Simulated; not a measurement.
# The cost of calculations on C4H17NO4SiTi

C4H17NO4SiTi has 28 atoms, and is taken here as neutral and with spin multiplicity 1. A run at the CCSD(T)/def2-TZVP level (444 basis functions) needed 48 s, on one NVIDIA H100 GPU and 4 threads of an AMD EPYC 7R13 (Zen 3).

Neighbour distances include: Ti–O 1.77 to 1.83 Å, Ti–N 2.34 Å, Si–N 1.78 Å, C–O 1.38 Å. Single points, run with an electronic-structure code. Each run used one NVIDIA H100 GPU and 4 threads of an AMD EPYC 7R13 (Zen 3).

| Method | Basis | Energy (hartree) | Dipole (D) | Wall time | Notes |
| --- | --- | --- | --- | --- | --- |
| LDA | def2-TZVPP | −1650.39453 | 1.59 | 2.6 s | also forces |
| PBE-D4 | def2-TZVPP | −1656.74982 | 1.40 | 2.7 s | also forces |
| B97M-V | def2-TZVPP | −1657.32236 | 1.29 | 5.9 s | also forces |
| r²SCAN-D4 | def2-TZVPP | −1657.38718 | 1.32 | 3.2 s | also forces |
| B3LYP-D4 | def2-TZVPP | −1657.79984 | 1.28 | 4.2 s | also forces |
| PBE0-D4 | def2-TZVPP | −1656.80396 | 1.22 | 3.8 s | also forces |
| ωB97M-V | def2-TZVPP | −1657.39623 | 1.21 | 6.6 s | also forces |
| B2PLYP | def2-TZVPP | −1657.02706 | – | 5.4 s |  |
| MP2 | def2-TZVPP | −1655.48030 | – | 2.6 s |  |
| CCSD(T) | def2-TZVP (444 functions) | −1655.56330 | – | 48 s |  |

No ratio to PBE-D4/def2-TZVPP is drawn for the higher levels, because of different settings or a GPU on a shared host.

Each time is the wall time of a single run on a shared host, where other jobs can slow it. Other jobs may have used the GPU too. The times of the program are those of a development build of December 2026. Unless noted, its times include a search for a lower state from other starts. The results hold for the settings shown, and need not be converged.
